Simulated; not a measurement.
# What revPBE and PBE0-DH cost for C3H9FSi

C3H9FSi has 14 atoms, and is taken here with a charge of +1 and with spin multiplicity 2. A run at the PBE0-DH/pcseg-2 level (280 basis functions) needed 50 s, on 4 threads of an Arm Neoverse V2. Every run below took under a minute.

Neighbour distances include: Si–F 1.61 Å, Si–C 1.87 Å, C–C 1.53 Å, Si–H 1.49 Å. Single points, computed with an electronic-structure code. Settings: unrestricted. Each run used 4 threads of an Arm Neoverse V2.

| Method | Basis | Energy (hartree) | Wall time | Notes |
| --- | --- | --- | --- | --- |
| revPBE | def2-SVP (119 functions) | −508.36983 | 3.4 s |  |
| PBE0-DH | pcseg-2 (280 functions) | −509.14692 | 50 s | 9 frozen orbitals; scalar-relativistic; also forces |

No ratio is drawn from the two times, since the runs differ in settings.

The PBE0-DH/pcseg-2 run was launched with `dft run in.yaml --threads 4 --pin off --events-out ev --progress --plain --max-ram 10444MiB`.

Each time is the wall time of a single run on a shared host, where other jobs can slow it. The program was a development build of December 2026, and later builds may differ in speed. Unless noted, its times include a search for a lower state from other starts. Results belong to these settings; their convergence is not shown here.
